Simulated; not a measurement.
# The cost of calculations on ZnSi2H4

ZnSi2H4 (SMILES [SiH3][Si][ZnH]) has 7 atoms, and is taken here as neutral and with spin multiplicity 1. A run at the r²SCAN-D4/def2-SVP level (87 basis functions) needed 1.0 s, on 1 thread of an AMD EPYC 9R45 (Zen 5). Every run below took under ten seconds.

Neighbour distances: Zn–Si 2.35 Å, Si–Si 2.33 Å, Zn–H 1.65 Å, Si–H 1.47 to 1.48 Å. Single points, computed with an electronic-structure code. Each one ran with 1 thread of an AMD EPYC 9R45 (Zen 5).
- r²SCAN-D4 (def2-SVP, 87 functions; no search from other starts): 1.0 s; energy −2360.15387 hartree, HOMO–LUMO gap 0.91 eV
- HF (STO-3G, 40 functions): 0.84 s; energy −2330.74691 hartree

No cost ratio is given, since the runs differ in settings.

The r²SCAN-D4/def2-SVP run was launched with `dft run input.yaml --threads 1 --pin off --max-ram 2610MiB --events-out events.jsonl --progress --plain --runs-dir runs`.

Each time is the wall time of a single run on a host shared with other jobs, which makes it rough. The times of the program are those of a development build of December 2026. Unless noted, its times include a search for a lower state from other starts. The results hold for the settings shown, and need not be converged.
